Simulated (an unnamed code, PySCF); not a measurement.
# How long does CCSD(T) take for C4H7BF2?

C4H7BF2 (SMILES CCC=CB(F)F) has 14 atoms, and is taken here as neutral and with spin multiplicity 1. A run at the CCSD(T)/def2-SVP level (133 basis functions) finished in 26 s in the unnamed code, on 4 threads of an Arm Neoverse V1.

Neighbour distances: B–F 1.33 Å, C–C 1.35 to 1.54 Å, B–C 1.55 Å, C–H 1.10 to 1.11 Å. Single points, run with the unnamed code. Each run used 4 threads of an Arm Neoverse V1.

| Method | Basis | Energy (hartree) | Correlation energy (hartree) | Wall time | Notes |
| --- | --- | --- | --- | --- | --- |
| MP2 | def2-TZVPP (315 functions) | −380.64670 | −1.25462 | 9.3 s | 7 frozen orbitals |
| CCSD(T) | def2-SVP (133 functions) | −380.02283 | −1.07851 | 26 s | 7 frozen orbitals |

No ratio is drawn from the two times, since the runs differ in settings.

Another geometry was used too. Neighbour distances: B–F 1.30 to 1.42 Å, C–C 1.39 to 1.60 Å, B–C 1.60 Å, C–H 1.08 to 1.31 Å. TDDFT calculation with polarisability, computed with PySCF 2.14.0 (with in-house routines). Settings: def2-SVPD (202 functions); density fitting; CAM-B3LYP (5 singlets and 2 triplets). Result: lowest singlet excitation 5.36 eV, HOMO–LUMO gap 8.59 eV.

Another geometry was used too. Neighbour distances: B–F 1.32 Å, C–C 1.34 to 1.53 Å, B–C 1.54 Å, C–H 1.08 to 1.09 Å. Single point, run with the unnamed code. Settings: def2-SVP (133 functions); no search from other starts. r²SCAN-D4 took 1.6 s on 4 threads of an Arm Neoverse V1. Result: energy −380.80400 hartree.

The CCSD(T)/def2-SVP run was launched with `dft run input.yaml --threads 4 --pin off --max-ram 7830MiB --events-out events.jsonl --progress --plain --runs-dir runs`.

Times are wall-clock times, each measured once on a host shared with other jobs, which makes it rough. The unnamed code was a development build of December 2026, and later builds may differ in speed. Unless noted, its times include a search for a lower state from other starts. Results belong to these settings; their convergence is not shown here.
